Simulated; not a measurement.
# How long does r²SCANh take for BHCl2?

BHCl2 has 4 atoms, and is taken here as neutral and with spin multiplicity 1. A geometry optimisation at the r²SCANh-D4/6-31G* level (55 basis functions) needed 21 s, on 1 thread of an Intel Xeon 6975P-C (Granite Rapids). Every run below took under a minute.

Neighbour distances at the start: B–Cl 1.73 Å, Cl–H 1.33 Å. No bond of normal length joins BCl and HCl, which come within 2.38 Å. Geometry optimisation, run with an electronic-structure code. Settings: 6-31G* (55 functions). r²SCANh-D4 took 21 s on 1 thread of an Intel Xeon 6975P-C (Granite Rapids). Result: energy −945.66405 hartree, dipole 4.83 D.

Neighbour distances at the start: B–Cl 1.72 Å, Cl–H 1.34 Å. No bond of normal length joins BCl and HCl, which come within 2.38 Å. Geometry optimisation, run with an electronic-structure code. Settings: def2-SVP (55 functions). r²SCAN took 40 s on 1 thread of an Arm Neoverse V1. Result: energy −945.54122 hartree, dipole 0.38 D.

The r²SCANh-D4/6-31G* run was launched with `dft run input.yaml --threads 1 --pin off --max-ram 2048MiB --backend cpu --events-out ev --progress --plain --runs-dir out`.

Times are wall-clock times, each measured once on a shared host, where other jobs can slow it. The times of the program are those of a development build of December 2026. Unless noted, its times include a search for a lower state from other starts. Results belong to these settings; their convergence is not shown here.
